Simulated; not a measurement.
# How long does r²SCAN take for C5H6N2?

C5H6N2 (SMILES C=Nc1ccc[nH]1) has 13 atoms, and is taken here as neutral and with spin multiplicity 1. A run at the r²SCAN-D4/def2-SVP level (128 basis functions) finished in 3.3 s, on 2 threads of an Intel Xeon.

Neighbour distances: C–N 1.26 to 1.37 Å, C–C 1.37 to 1.40 Å, N–H 1.01 Å, C–H 1.07 to 1.09 Å. Single points, run with an electronic-structure code. Hardware for each run: 2 threads of an Intel Xeon.
- r²SCAN-D4 (def2-SVP, 128 functions; no search from other starts): 3.3 s; energy −303.21719 hartree
- HF (STO-3G, 41 functions): 0.74 s; energy −297.91644 hartree

No ratio is drawn from the two times, since the runs differ in settings.

The r²SCAN-D4/def2-SVP run was launched with `dft run input.yaml --threads 2 --pin off --max-ram 4350MiB --events-out events.jsonl --progress --plain --runs-dir runs`.

Times are wall-clock times, each measured once on a host shared with other jobs, which makes it rough. The times of the program are those of a development build of December 2026. Unless noted, its times include a search for a lower state from other starts. The results hold for the settings shown, and need not be converged.
